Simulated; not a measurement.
# Timings for CH4O2S: PBE, CCSD(T) and more

CH4O2S has 8 atoms, and is taken here as neutral and with spin multiplicity 1. A run at the CCSD(T)/def2-TZVPP level (191 basis functions) finished in 24 s, on 2 threads of an AMD EPYC 9R45 (Zen 5).

Neighbour distances include: C–S 1.75 Å, C–O 1.21 Å, S–H 1.36 Å, O–H 0.96 to 0.97 Å. No bond of normal length joins CH2OS and H2O, which come within 1.93 Å. The geometry need not be a minimum. Single points, computed with an electronic-structure code. Each run used 2 threads of an AMD EPYC 9R45 (Zen 5).

| Method | Basis | Energy (hartree) | Correlation energy (hartree) | HOMO–LUMO gap (eV) | Wall time | Notes |
| --- | --- | --- | --- | --- | --- | --- |
| BLYP-D4 | def2-TZVPP (191 functions) | −589.22657 | – | – | 0.85 s |  |
| PBE-D4 | def2-TZVPP (191 functions) | −588.88163 | – | – | 0.80 s |  |
| B97M-V | def2-TZVPP (191 functions) | −589.10223 | – | – | 2.9 s |  |
| r²SCAN-D4 | def2-TZVPP (191 functions) | −589.12888 | – | – | 1.4 s |  |
| HF | STO-3G (28 functions) | −580.51806 | – | – | 0.10 s |  |
| B3LYP-D4 | def2-TZVPP (191 functions) | −589.28175 | – | – | 1.1 s |  |
| PBE0-D4 | def2-TZVPP (191 functions) | −588.90719 | – | 6.94 | 1.2 s |  |
| ωB97M-V | def2-TZVPP (191 functions) | −589.16175 | – | – | 3.0 s |  |
| PBE-QIDH | def2-TZVPP (191 functions) | −588.78843 | – | – | 2.1 s | 8 frozen orbitals |
| MP2 | def2-QZVPP (361 functions) | −588.46303 | −0.90087 | – | 7.0 s | 8 frozen orbitals |
| RPA@PBE | def2-TZVPP (191 functions) | −588.80799 | −1.32118 | – | 2.4 s | 8 frozen orbitals |
| CCSD(T) | def2-TZVPP (191 functions) | −588.43772 | −0.89570 | – | 24 s | 8 frozen orbitals |

At the same numerical settings on the same kind of machine, PBE-QIDH/def2-TZVPP took about 0.72 times as long as B97M-V/def2-TZVPP, RPA@PBE/def2-TZVPP about 0.83 times and CCSD(T)/def2-TZVPP about 8.1 times. A ratio under one can come from fewer iterations or a quieter host. No ratio to B97M-V/def2-TZVPP is drawn for MP2/def2-QZVPP, since the runs differ in settings.

The CCSD(T)/def2-TZVPP run was launched with `dft run in.yaml --threads 2 --pin off --events-out ev --progress --plain --max-ram 4352MiB`.

Times are wall-clock times, each measured once on a shared host, where other jobs can slow it. The times of the program are those of a development build of December 2026. Unless noted, its times include a search for a lower state from other starts. The results hold for the settings shown, and need not be converged.
